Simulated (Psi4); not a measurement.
# Timings for CH2BCl2: HF, CCSD(T) and more

CH2BCl2 (SMILES [CH2]B(Cl)Cl) has 6 atoms, and is taken here as neutral and with spin multiplicity 2. A run at the CCSD(T)/cc-pVDZ level (74 basis functions) needed 43 s in Psi4, on 1 thread of an AMD EPYC 9R14 (Zen 4).

Neighbour distances: B–Cl 1.74 Å, B–C 1.49 Å, C–H 1.08 Å. Single points, computed with Psi4 1.11. Settings: unrestricted.
- HF (STO-3G, 30 functions; also forces): 4.2 s on 1 thread of an Intel Xeon Platinum 8375C (Ice Lake); energy −972.14747 hartree, dipole 2.51 D
- HSE06 (aug-cc-pVDZ, 118 functions): 1.8 min on 1 thread of an Intel Xeon Platinum 8375C (Ice Lake); energy −984.27340 hartree, dipole 1.88 D
- ωB97M-V (aug-cc-pVDZ, 118 functions): 1.8 min on 1 thread of an Intel Xeon 6975P-C (Granite Rapids); energy −984.53894 hartree, dipole 1.93 D
- B2PLYP (aug-cc-pVDZ, 118 functions; 12 frozen orbitals): 33 s on 1 thread of an Intel Xeon 6975P-C (Granite Rapids); energy −984.25605 hartree

At the same numerical settings on the same kind of machine, B2PLYP/aug-cc-pVDZ took about 0.30 times as long as ωB97M-V/aug-cc-pVDZ. A ratio under one can come from fewer iterations or a quieter host.

Another geometry was used too. Neighbour distances: B–Cl 1.76 Å, B–C 1.53 Å, C–H 1.08 Å. Single point, run with Psi4 1.11. Settings: cc-pVDZ (74 functions); unrestricted. CCSD(T) (12 frozen orbitals) took 43 s on 1 thread of an AMD EPYC 9R14 (Zen 4). Result: energy −983.30781 hartree, correlation energy −0.51759 hartree.

The CCSD(T)/cc-pVDZ run was launched with `python ch2bcl2.py`.

Times are wall-clock times, each measured once on a shared host, where other jobs can slow it. Results belong to these settings; their convergence is not shown here.
